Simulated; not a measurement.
# How long does CCSD(T) take for C6H6O2?

C6H6O2 (SMILES C#CCOC(=O)C=C) has 14 atoms, and is taken here as neutral and with spin multiplicity 1. A run at the CCSD(T)/def2-TZVPP level (332 basis functions) needed 8.6 s, on one NVIDIA H100 GPU and 2 threads of an AMD EPYC 7R13 (Zen 3). Every run below took under ten seconds.

Neighbour distances: C–O 1.20 to 1.43 Å, C–C 1.20 to 1.48 Å, C–H 1.06 to 1.09 Å. Single points, run with an electronic-structure code. Each one ran with one NVIDIA H100 GPU and 2 threads of an AMD EPYC 7R13 (Zen 3).

| Method | Basis | Energy (hartree) | Correlation energy (hartree) | HOMO–LUMO gap (eV) | Dipole (D) | Wall time | Notes |
| --- | --- | --- | --- | --- | --- | --- | --- |
| PBE-D4 | def2-TZVPP (332 functions) | −382.31025 | – | 4.10 | 1.51 | 2.7 s | also forces |
| r²SCAN-D4 | def2-TZVPP (332 functions) | −382.54780 | – | 4.56 | 1.55 | 3.8 s | also forces |
| PBE0-D4 | def2-TZVPP (332 functions) | −382.32082 | – | 6.53 | – | 2.4 s |  |
| ωB97M-V | def2-TZVPP (332 functions) | −382.62435 | – | 11.01 | 1.53 | 6.5 s | also forces |
| ωB97X-V | def2-TZVPP (332 functions) | −382.63763 | – | 11.22 | – | 7.5 s |  |
| B2PLYP | def2-TZVPP (332 functions) | −382.45988 | – | – | – | 3.7 s | 8 frozen orbitals |
| MP2 | def2-QZVPP (636 functions) | −382.00547 | −1.49061 | – | – | 6.5 s | 8 frozen orbitals |
| CCSD(T) | def2-TZVPP (332 functions) | −381.99059 | −1.49210 | – | – | 8.6 s | 8 frozen orbitals |

No ratio to PBE-D4/def2-TZVPP is drawn for the higher levels, because of different settings or a GPU on a shared host.

The CCSD(T)/def2-TZVPP run was launched with `dft run in.yaml --threads 2 --pin off --events-out ev --progress --plain --max-ram 22528MiB --backend cuda --devices 0, --max-vram 18GiB`.

Each time is the wall time of a single run on a shared host, where other jobs can slow it. Other jobs may have used the GPU too. The times of the program are those of a development build of December 2026. Unless noted, its times include a search for a lower state from other starts. The results hold for the settings shown, and need not be converged.
